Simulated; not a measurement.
The cost of calculations on C7H12O2

C7H12O2 has 21 atoms, and is taken here with a charge of +1 and with spin multiplicity 2. A run at the CCSD(T)/def2-TZVPP level (447 basis functions) finished in 5.3 min, on one NVIDIA H100 GPU and 4 threads of an AMD EPYC 7R13 (Zen 3). Every run below took under ten minutes.

Neighbour distances: C–O 1.21 Å, C–C 1.50 to 1.52 Å, C–H 1.09 to 1.10 Å. Single points, computed with an electronic-structure code. Settings: unrestricted. Each run used one NVIDIA H100 GPU and 4 threads of an AMD EPYC 7R13 (Zen 3).

Method     Basis                       Energy (hartree)  Correlation energy (hartree)  Wall time  Notes
PBE-D4     def2-TZVPP (447 functions)  −423.75809        –                             9.5 s
r²SCAN-D4  def2-TZVPP (447 functions)  −424.03260        –                             11 s
B3LYP-D4   def2-TZVPP (447 functions)  −424.29069        –                             8.5 s
PBE0-D4    def2-TZVPP (447 functions)  −423.77228        –                             6.5 s
ωB97M-V    def2-TZVPP (447 functions)  −424.06029        –                             39 s
B2PLYP     def2-TZVPP (447 functions)  −423.88735        –                             11 s       9 frozen orbitals
MP2        def2-QZVPP (873 functions)  −423.35016        −1.67660                      20 s       9 frozen orbitals
CCSD(T)    def2-TZVPP (447 functions)  −423.37657        −1.72226                      5.3 min    9 frozen orbitals

No ratio to PBE-D4/def2-TZVPP is drawn for the higher levels, because of different settings or searches for a lower state.

The CCSD(T)/def2-TZVPP run was launched with:
    dft run in.yaml --threads 4 --pin off --events-out ev --progress --plain --max-ram 66560MiB --backend cuda --devices 0, --max-vram 37GiB

Times are wall-clock times, each measured once on a shared host, where other jobs can slow it. Other jobs may have used the GPU too. The times of the program are those of a development build of December 2026. Unless noted, its times include a search for a lower state from other starts. The results hold for the settings shown, and need not be converged.
